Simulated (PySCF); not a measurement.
# Timings for C6H10O: PW91 and PBE0

C6H10O (SMILES C=C1CC1OCC) has 17 atoms, and is taken here as neutral and with spin multiplicity 1. An NMR calculation at the PBE0/pcSseg-1 level (169 basis functions) took 24 s in PySCF, on 1 thread of an Arm Neoverse V2.

Neighbour distances: C–O 1.39 to 1.42 Å, C–C 1.31 to 1.52 Å, C–H 1.08 to 1.10 Å. NMR calculations, computed with PySCF 2.14.0 (with in-house routines). Settings: density fitting. Each run used 1 thread of an Arm Neoverse V2.

| Method | Basis | Mean C shielding (ppm) | Mean H shielding (ppm) | HOMO–LUMO gap (eV) | Wall time | Notes |
| --- | --- | --- | --- | --- | --- | --- |
| PW91 | pcSseg-0 (83 functions) | 118.2 | 30.02 | 4.57 | 14 s | also fields on a grid |
| PBE0 | pcSseg-1 (169 functions) | 117.5 | 28.76 | 7.14 | 24 s | also field gradients |

No cost ratio is given, since the runs differ in settings.

Times are wall-clock times, each measured once on a shared host, where other jobs can slow it. Results belong to these settings; their convergence is not shown here.
